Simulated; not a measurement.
# GeSiPH: results and run times by method

GeSiPH has 4 atoms, and is taken here as neutral and with spin multiplicity 5, which need not be its ground state. A run at the CCSDT(Q)/cc-pVDZ level (68 basis functions) took 2.1 min, on 1 thread of an Arm Neoverse V2. Every run below took under five minutes.

Neighbour distances: Ge–P 2.70 Å, Ge–Si 2.30 Å, Si–P 2.20 Å, P–H 1.44 Å. Single points, computed with an electronic-structure code. Settings: unrestricted. Hardware for each run: 1 thread of an Arm Neoverse V2.

| Method | Basis | Energy (hartree) | Correlation energy (hartree) | Wall time | Notes |
| --- | --- | --- | --- | --- | --- |
| LDA | cc-pVDZ (68 functions) | −2702.64833 | – | 10 s |  |
| PBE | cc-pVDZ (68 functions) | −2707.62128 | – | 16 s |  |
| r²SCAN | cc-pVDZ (68 functions) | −2708.17560 | – | 51 s |  |
| HF | cc-pVDZ (68 functions) | −2705.44051 | – | 7.0 s |  |
| B3LYP | cc-pVDZ (68 functions) | −2708.31128 | – | 16 s |  |
| PBE0 | cc-pVDZ (68 functions) | −2707.72936 | – | 14 s |  |
| ωB97M-V | cc-pVDZ (68 functions) | −2708.07325 | – | 60 s |  |
| B2PLYP | cc-pVDZ (68 functions) | −2707.55306 | – | 17 s | 24 frozen orbitals |
| RPA@PBE | cc-pVDZ (68 functions) | −2705.84205 | −0.43556 | 33 s | 24 frozen orbitals |
| CCSD(T) | cc-pVDZ (68 functions) | −2705.71989 | −0.27938 | 34 s | 24 frozen orbitals |
| CCSDT | STO-3G (37 functions) | −2674.69687 | −0.09796 | 1.1 s | 24 frozen orbitals; no search from other starts |
| CCSDT(Q) | cc-pVDZ (68 functions) | −2705.72296 | −0.28244 | 2.1 min | 24 frozen orbitals |

No ratio to PBE/cc-pVDZ is drawn for the higher levels, because of different settings or searches for a lower state. CCSDT(Q)/cc-pVDZ lies 3.07 millihartree below CCSD(T)/cc-pVDZ.

The CCSDT(Q)/cc-pVDZ run was launched with `dft run in.yaml --threads 1 --pin off --events-out ev --progress --plain --max-ram 2393MiB`.

Each time is the wall time of a single run on a host shared with other jobs, which makes it rough. The program was a development build of December 2026, and later builds may differ in speed. Unless noted, its times include a search for a lower state from other starts. Results belong to these settings; their convergence is not shown here.
